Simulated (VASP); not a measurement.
# ScNbPb: results and run times by method

The system is a crystal of composition ScNbPb. A run at the r²SCAN level (6 atoms, 10×10×8 k mesh) finished in 28 min in VASP, with 1 MPI rank on an Intel Xeon (Emerald Rapids).

Cell: 6 atoms, space group P4/nmm, edges of 4.438, 4.438 and 7.121 Å, angles of 90°, 23.38 Å³ per atom. Single points with forces and stress, run with VASP 6.6.1. Settings: no spin polarisation.

| Method | Basis | k mesh | Gap (eV) | Pressure (GPa) | Largest force (eV/Å) | Wall time | Hardware | Notes |
| --- | --- | --- | --- | --- | --- | --- | --- | --- |
| PBE | PAW (Nb_sv, Pb_d, Sc_sv), 500 eV | 8×8×6 | none | 0.0 | 0.009 | 4.0 min | 1 MPI rank, Intel Xeon | also fields on a grid |
| r²SCAN | PAW (Nb_sv, Pb_d, Sc_sv), 550 eV | 10×10×8 | none | −1.0 | 0.159 | 28 min | 1 MPI rank, Intel Xeon (Emerald Rapids) |  |

No cost ratio is given, since the runs differ in hardware and settings. The time of r²SCAN includes a first step with PBE, which took 9.0 min.

Each step of the r²SCAN run was launched with `mpirun -np 1 vasp_std > vasp.out`.

Each time is the wall time of a single run on a host shared with other jobs, which makes it rough. The results hold for the settings shown, and need not be converged.
